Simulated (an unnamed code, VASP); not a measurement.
# What r²SCAN cost for Y2Sn

The system is a crystal of composition Y2Sn. A relaxation of cell and atoms at the r²SCAN level (6 atoms, 4×4×3 k mesh) finished in 39 s in the unnamed code, on 1 thread of an AMD EPYC 7R13 (Zen 3).

Starting cell: 6 atoms, space group P6_3/mmc, edges of 5.425, 5.425 and 6.859 Å, angles of 90°, 90° and 120°, 29.13 Å³ per atom. Relaxation of cell and atoms, computed with the unnamed code. Settings: plane waves to 500 eV with PAW; a 4×4×3 k mesh; no spin polarisation. r²SCAN took 39 s on 1 thread of an AMD EPYC 7R13 (Zen 3). Result: relaxed volume 27.60 Å³/atom, no gap.

Starting cell: 6 atoms, space group P6_3/mmc, edges of 4.908, 4.908 and 7.891 Å, angles of 90°, 90° and 120°, 27.44 Å³ per atom. Relaxation of cell and atoms, computed with VASP 6.6.1. Settings: plane waves to 500 eV with PAW (Sn_d, Y_sv); a 6×6×2 k mesh; no spin polarisation. PBE result: relaxed volume 26.85 Å³/atom, no gap.

The r²SCAN run was launched with `dft run input.yaml --threads 1 --pin off --max-ram 2560MiB --backend cpu --events-out ev --progress --plain --runs-dir out`.

Each time is the wall time of a single run on a shared host, where other jobs can slow it. The unnamed code was a development build of December 2026, and later builds may differ in speed. The results hold for the settings shown, and need not be converged.
